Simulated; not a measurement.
# Timings for Cr2Te4: PBE, HSE06 and more

The system is a slab of composition Cr2Te4. A run at the HSE06 level (6 atoms, 6×6×1 k mesh) finished in 11 min, on 8 threads of an Intel Xeon at 2.5 GHz (Skylake/Cascade Lake).

Cell: 6 atoms, edges of 3.711, 3.711 and 38.380 Å, angles of 90°, 90° and 120°. Single points with bands on a path and populations, computed with an electronic-structure code. Settings: spin-polarised. Hardware for each run: 8 threads of an Intel Xeon at 2.5 GHz (Skylake/Cascade Lake).
- PBE (plane waves to 420 eV with PAW (an earlier set); 6×6×1 mesh; also forces and stress): 20 s; no gap, largest force 0.126 eV/Å, net moment 4.95 μB
- r²SCAN (plane waves to 500 eV with PAW (an earlier set); 12×12×1 mesh; also forces and stress): 83 s; no gap, largest force 0.217 eV/Å, net moment 5.16 μB
- HSE06 (plane waves to 420 eV with PAW (an earlier set); 6×6×1 mesh): 11 min; no gap, net moment 5.59 μB

No ratio to PBE is drawn for r²SCAN or HSE06, since the runs differ in settings.

The starting cell is the same as above. Relaxations of the atoms and part of the cell, computed with an electronic-structure code. Further output: populations. Settings: a 12×12×1 k mesh; spin-polarised. Each one ran with 8 threads of an Intel Xeon at 2.5 GHz (Skylake/Cascade Lake).
- PBE (plane waves to 420 eV with PAW (an earlier set)): 5.6 min; no gap, net moment 5.08 μB
- r²SCAN-D3(BJ) (plane waves to 500 eV with PAW (an earlier set)): 8.8 min; no gap, net moment 5.16 μB

No ratio is drawn from the two times, since the runs differ in settings.

The HSE06 run was launched with `dft run input.yaml --threads 8 --pin off --max-ram 22528MiB --backend cpu --events-out ev --progress --plain --runs-dir out`.

Times are wall-clock times, each measured once on a shared host, where other jobs can slow it. The program was a development build of December 2026, and later builds may differ in speed. With spin, its times can include a search for a lower state. Some runs may not have reached the lowest state. The results hold for the settings shown, and need not be converged.
